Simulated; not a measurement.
# How long does r²SCAN take for GaAlH4Se?

GaAlH4Se (SMILES [GaH2][AlH][SeH]) has 7 atoms, and is taken here as neutral and with spin multiplicity 1. A run at the r²SCAN-D4/def2-SVP level (102 basis functions) finished in 1.6 s, on 2 threads of an Arm Neoverse V2. Every run below took under ten seconds.

Neighbour distances include: Al–Se 2.31 Å, Ga–Al 2.51 Å, Se–H 1.46 Å, Ga–H 1.62 to 1.68 Å. Single points, run with an electronic-structure code. Each run used 2 threads of an Arm Neoverse V2.

| Method | Basis | Energy (hartree) | Wall time | Notes |
| --- | --- | --- | --- | --- |
| r²SCAN-D4 | def2-SVP (102 functions) | −4570.58939 | 1.6 s | no search from other starts |
| HF | STO-3G (49 functions) | −4515.78402 | 0.74 s |  |

No cost ratio is given, since the runs differ in settings.

The r²SCAN-D4/def2-SVP run was launched with `dft run input.yaml --threads 2 --pin off --max-ram 4350MiB --events-out events.jsonl --progress --plain --runs-dir runs`.

Times are wall-clock times, each measured once on a host shared with other jobs, which makes it rough. The program was a development build of December 2026, and later builds may differ in speed. Unless noted, its times include a search for a lower state from other starts. Results belong to these settings; their convergence is not shown here.
